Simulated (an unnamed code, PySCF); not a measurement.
# The cost of calculations on C4H7BOS

C4H7BOS (SMILES CCB1OC=CS1) has 14 atoms, and is taken here as neutral and with spin multiplicity 1. A run at the CCSD(T)/def2-SVP level (137 basis functions) took 19 s in the unnamed code, on 4 threads of an Arm Neoverse V1.

Neighbour distances include: C–S 1.77 Å, B–S 1.83 Å, C–O 1.36 Å, B–O 1.38 Å. Single points, computed with the unnamed code. Each one ran with 4 threads of an Arm Neoverse V1.

| Method | Basis | Energy (hartree) | Correlation energy (hartree) | Wall time | Notes |
| --- | --- | --- | --- | --- | --- |
| MP2 | def2-TZVPP (326 functions) | −653.96637 | −1.16310 | 6.6 s | 11 frozen orbitals |
| CCSD(T) | def2-SVP (137 functions) | −653.41174 | −1.03287 | 19 s | 11 frozen orbitals |

No cost ratio is given, since the runs differ in settings.

Another geometry was used too. Neighbour distances include: C–S 1.74 Å, B–S 1.82 Å, C–O 1.35 Å, B–O 1.35 Å. NMR calculation with field gradients, computed with PySCF 2.14.0 (with in-house routines). Settings: pcSseg-1 (161 functions); density fitting; PBE0. Result: mean C shielding 114.4 ppm, mean H shielding 28.78 ppm, HOMO–LUMO gap 6.93 eV.

Neighbour distances include: C–S 1.74 Å, B–S 1.82 Å, C–O 1.35 Å, B–O 1.35 Å. Single point, run with the unnamed code. Settings: def2-SVP (137 functions); no search from other starts. r²SCAN-D4 took 1.7 s on 4 threads of an Arm Neoverse V1. Result: energy −654.48798 hartree.

The CCSD(T)/def2-SVP run was launched with `dft run input.yaml --threads 4 --pin off --max-ram 7830MiB --events-out events.jsonl --progress --plain --runs-dir runs`.

Times are wall-clock times, each measured once on a host shared with other jobs, which makes it rough. The times of the unnamed code are those of a development build of December 2026. Unless noted, its times include a search for a lower state from other starts. Results belong to these settings; their convergence is not shown here.
